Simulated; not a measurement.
# CHAlGa: results and run times by method

CHAlGa has 4 atoms, and is taken here as neutral and with spin multiplicity 2. A run at the CCSDT(Q)/cc-pVTZ level (121 basis functions) needed 62 s, on one NVIDIA H100 GPU and 2 threads of an AMD EPYC 7R13 (Zen 3). Every run below took under five minutes.

Neighbour distances: Ga–Al 2.65 Å, Al–C 1.94 Å, Ga–H 1.89 Å, Al–H 1.87 Å. Single points, computed with an electronic-structure code.

| Method | Basis | Energy (hartree) | Correlation energy (hartree) | Wall time | Hardware | Notes |
| --- | --- | --- | --- | --- | --- | --- |
| PBE | cc-pVTZ (121 functions) | −2205.33695 | – | 15 s | 1 × NVIDIA H100 + 2 threads, AMD EPYC 7R13 (Zen 3) | unrestricted |
| B97M-V | cc-pVTZ (121 functions) | −2205.38331 | – | 13 s | 1 × NVIDIA H100 + 2 threads, AMD EPYC 7R13 (Zen 3) | unrestricted |
| r²SCAN | cc-pVTZ (121 functions) | −2205.75123 | – | 12 s | 1 × NVIDIA H100 + 2 threads, AMD EPYC 7R13 (Zen 3) | unrestricted |
| HF | cc-pVTZ (121 functions) | −2203.48983 | – | 62 s | 1 thread, AMD EPYC 7R13 (Zen 3) | unrestricted |
| B3LYP | cc-pVTZ (121 functions) | −2205.88822 | – | 8.0 s | 1 × NVIDIA H100 + 2 threads, AMD EPYC 7R13 (Zen 3) | unrestricted |
| PBE0 | cc-pVTZ (121 functions) | −2205.39461 | – | 12 s | 1 × NVIDIA H100 + 2 threads, AMD EPYC 7R13 (Zen 3) | unrestricted |
| ωB97M-V | cc-pVTZ (121 functions) | −2205.66529 | – | 14 s | 1 × NVIDIA H100 + 2 threads, AMD EPYC 7R13 (Zen 3) | unrestricted |
| B2PLYP | cc-pVTZ (121 functions) | −2205.23999 | – | 12 s | 1 × NVIDIA H100 + 2 threads, AMD EPYC 7R13 (Zen 3) | 20 frozen orbitals; unrestricted |
| MP2 | 6-31G (53 functions) | −2203.36965 | −0.31079 | 14 s | 1 thread, Arm Neoverse V1 | no frozen orbitals; unrestricted; also forces |
| RPA@PBE | cc-pVTZ (121 functions) | −2203.89644 | −0.47570 | 10 s | 1 × NVIDIA H100 + 2 threads, AMD EPYC 7R13 (Zen 3) | 20 frozen orbitals; unrestricted |
| CCSD(T) | cc-pVTZ (121 functions) | −2203.73545 | −0.28889 | 28 s | 1 × NVIDIA H100 + 2 threads, AMD EPYC 7R13 (Zen 3) | 20 frozen orbitals; restricted open-shell |
| CCSDT(Q) | cc-pVTZ (121 functions) | −2203.74343 | −0.29687 | 62 s | 1 × NVIDIA H100 + 2 threads, AMD EPYC 7R13 (Zen 3) | 20 frozen orbitals; restricted open-shell |

No ratio to PBE/cc-pVTZ is drawn for the higher levels, because of different hardware or settings or searches for a lower state. ⟨S²⟩ of the unrestricted determinant reaches 2.58, against 0.75 for a pure spin state. CCSDT(Q)/cc-pVTZ lies 7.98 millihartree below CCSD(T)/cc-pVTZ. The T1 diagnostic reaches 0.099, so coupled cluster is less dependable here than usual.

The CCSDT(Q)/cc-pVTZ run was launched with `dft run in.yaml --threads 2 --pin off --events-out ev --progress --plain --max-ram 24576MiB --backend cuda --devices 0, --max-vram 18GiB`.

Each time is the wall time of a single run on a host shared with other jobs, which makes it rough. Other jobs may have used the GPU too. The program was a development build of December 2026, and later builds may differ in speed. Unless noted, its times include a search for a lower state from other starts. The results hold for the settings shown, and need not be converged.
